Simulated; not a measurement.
# BeCd2Sb2: results and run times by method

The system is a crystal of composition BeCd2Sb2. A relaxation of cell and atoms at the r²SCAN level (5 atoms, 6×6×4 k mesh) finished in 95 s, on 1 thread of a virtual AMD Turin (Zen 5). Every run below took under five minutes.

Starting cell: 5 atoms, space group P-3m1, edges of 4.285, 4.285 and 7.201 Å, angles of 90°, 90° and 120°, 22.90 Å³ per atom. Relaxation of cell and atoms, computed with an electronic-structure code. Settings: plane waves to 500 eV with PAW; a 6×6×4 k mesh; no spin polarisation. r²SCAN took 95 s on 1 thread of a virtual AMD Turin (Zen 5). Result: relaxed volume 23.49 Å³/atom, no gap.

Starting cell: 5 atoms, space group P-3m1, edges of 4.256, 4.256 and 7.085 Å, angles of 90°, 90° and 120°, 22.23 Å³ per atom. Relaxation of cell and atoms, run with an electronic-structure code. Settings: plane waves to 420 eV with PAW; a 6×6×4 k mesh; no spin polarisation. PBEsol took 36 s on 1 thread of an Arm Neoverse V1. Result: relaxed volume 22.54 Å³/atom, no gap.

The r²SCAN run was launched with `dft run input.yaml --threads 1 --pin off --max-ram 2560MiB --backend cpu --events-out ev --progress --plain --runs-dir out`.

Times are wall-clock times, each measured once on a shared host, where other jobs can slow it. The program was a development build of December 2026, and later builds may differ in speed. The results hold for the settings shown, and need not be converged.
